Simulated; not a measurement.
Timings for AlBSiH4O: HF and r²SCAN

AlBSiH4O has 8 atoms, and is taken here as neutral and with spin multiplicity 1. A run at the r²SCAN-D4/def2-SVP level (84 basis functions) needed 1.5 s, on 2 threads of an Arm Neoverse V1. Every run below took under ten seconds.

Neighbour distances include: Al–Si 2.76 Å, Al–O 1.91 Å, B–Si 1.95 Å, Al–B 2.42 Å. Single points, run with an electronic-structure code. Hardware for each run: 2 threads of an Arm Neoverse V1.

Method     Basis                    Energy (hartree)  Wall time  Notes
r²SCAN-D4  def2-SVP (84 functions)  −633.99890        1.5 s      no search from other starts
HF         STO-3G (32 functions)    −625.09253        0.12 s

No cost ratio is given, since the runs differ in settings.

The r²SCAN-D4/def2-SVP run was launched with:
    dft run input.yaml --threads 2 --pin off --max-ram 4350MiB --events-out events.jsonl --progress --plain --runs-dir runs

Each time is the wall time of a single run on a host shared with other jobs, which makes it rough. The times of the program are those of a development build of December 2026. Unless noted, its times include a search for a lower state from other starts. The results hold for the settings shown, and need not be converged.
